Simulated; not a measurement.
# Timings for C3H9ISn: HF and r²SCAN

C3H9ISn (SMILES CC[CH2][SnH2][I]) has 14 atoms, and is taken here as neutral and with spin multiplicity 1. A run at the r²SCAN-D4/def2-SVP level (139 basis functions) took 4.5 s, on 2 threads of an Arm Neoverse V1. Every run below took under ten seconds.

Neighbour distances include: Sn–I 2.67 Å, Sn–C 2.20 Å, C–C 1.51 to 1.52 Å, Sn–H 1.71 Å. Single points, computed with an electronic-structure code. Each one ran with 2 threads of an Arm Neoverse V1.
- r²SCAN-D4 (def2-SVP, 139 functions; no search from other starts; core potential): 4.5 s; energy −631.79095 hartree
- HF (STO-3G, 78 functions): 1.7 s; energy −12931.54479 hartree

No cost ratio is given, since the runs differ in settings.

The r²SCAN-D4/def2-SVP run was launched with `dft run input.yaml --threads 2 --pin off --max-ram 4350MiB --events-out events.jsonl --progress --plain --runs-dir runs`.

Each time is the wall time of a single run on a shared host, where other jobs can slow it. The program was a development build of December 2026, and later builds may differ in speed. Unless noted, its times include a search for a lower state from other starts. The results hold for the settings shown, and need not be converged.
